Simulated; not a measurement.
What r²SCAN0 and B3LYP5 cost for Si3H6O2

Si3H6O2 has 11 atoms, and is taken here with a charge of +1 and with spin multiplicity 2. A run at the B3LYP5/aug-cc-pVDZ level (181 basis functions) finished in 52 s, on 4 threads of an Intel Xeon Platinum 8488C (Sapphire Rapids). Every run below took under a minute.

Neighbour distances: Si–O 1.55 to 1.76 Å, Si–H 1.24 to 1.62 Å. The geometry need not be a minimum. Single point, computed with an electronic-structure code. Settings: aug-cc-pVDZ (181 functions); restricted open-shell. B3LYP5 took 52 s on 4 threads of an Intel Xeon Platinum 8488C (Sapphire Rapids). Result: energy −1022.06161 hartree.

Another geometry was used too. Neighbour distances: Si–O 1.72 to 1.73 Å, Si–H 1.56 Å. The geometry need not be a minimum. Single point, computed with an electronic-structure code. Settings: aug-cc-pVDZ (181 functions); unrestricted. r²SCAN0-D3(BJ) took 7.0 s on 4 threads of an Intel Xeon Platinum 8488C (Sapphire Rapids). Result: energy −1022.11528 hartree.

The B3LYP5 run was launched with:
    dft run in.yaml --threads 4 --pin off --events-out ev --progress --plain --max-ram 10444MiB

Times are wall-clock times, each measured once on a host shared with other jobs, which makes it rough. The times of the program are those of a development build of December 2026. Unless noted, its times include a search for a lower state from other starts. Results belong to these settings; their convergence is not shown here.
